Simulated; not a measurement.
# Timings for C3H5ClSeSi: r²SCAN, CCSD(T) and more

C3H5ClSeSi (SMILES ClC1=CC[Se][SiH2]1) has 11 atoms, and is taken here as neutral and with spin multiplicity 1. A run at the CCSD(T)/def2-SVP level (135 basis functions) finished in 17 s, on 4 threads of an Arm Neoverse V2. Every run below took under a minute.

Neighbour distances include: Si–Se 2.29 Å, C–Se 2.00 Å, C–Cl 1.75 Å, Si–C 1.88 Å. Single points, run with an electronic-structure code. Each one ran with 4 threads of an Arm Neoverse V2.
- MP2 (def2-TZVPP, 295 functions; 22 frozen orbitals): 7.8 s; energy −3265.92365 hartree, correlation energy −1.06186 hartree
- CCSD(T) (def2-SVP, 135 functions; 22 frozen orbitals): 17 s; energy −3265.11546 hartree, correlation energy −0.94305 hartree

No ratio is drawn from the two times, since the runs differ in settings.

Another geometry was used too. Neighbour distances include: Si–Se 2.27 Å, C–Se 1.99 Å, C–Cl 1.73 Å, Si–C 1.89 Å. Single point, run with an electronic-structure code. Settings: def2-SVP (135 functions); no search from other starts. r²SCAN-D4 took 1.8 s on 4 threads of an Arm Neoverse V2. Result: energy −3267.83777 hartree.

The CCSD(T)/def2-SVP run was launched with `dft run input.yaml --threads 4 --pin off --max-ram 7830MiB --events-out events.jsonl --progress --plain --runs-dir runs`.

Each time is the wall time of a single run on a host shared with other jobs, which makes it rough. The program was a development build of December 2026, and later builds may differ in speed. Unless noted, its times include a search for a lower state from other starts. The results hold for the settings shown, and need not be converged.
